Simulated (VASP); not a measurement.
# How long does PBE0 take for Mo16SiS36?

The system is a supercell of composition Mo16SiS36 with a charge of −4 per cell. A run at the PBE0 level (53 atoms, 1×1×1 k mesh) needed 9.8 min in VASP, on one NVIDIA H100 GPU and 4 MPI ranks on an AMD EPYC 7R13 (Zen 3).

Cell: 53 atoms, edges of 9.367, 9.367 and 12.083 Å, angles of 90°, 90° and 120°, 17.32 Å³ per atom. Single points with forces and stress, run with VASP 6.6.1. Settings: plane waves to 400 eV with PAW (Mo_sv, S, Si); a 1×1×1 k mesh; no spin polarisation.
- PBE: 7.1 min with 1 MPI rank on an Intel Xeon; largest force 0.033 eV/Å
- PBE0 (PRECFOCK = Fast): 9.8 min on one NVIDIA H100 GPU and 4 MPI ranks on an AMD EPYC 7R13 (Zen 3); largest force 0.584 eV/Å

No ratio is drawn from the two times, since the runs differ in hardware and settings. The time of PBE0 includes a first step with PBE, which took 2.7 min. A busy host probably lengthened the run of PBE0.

Each step of the PBE0 run was launched with `mpirun -np 4 vasp_gam > vasp.out`.

Each time is the wall time of a single run on a host shared with other jobs, which makes it rough. Other jobs may have used the GPU too. The 1×1×1 mesh is coarse, and a denser one would cost more. Results belong to these settings; their convergence is not shown here.
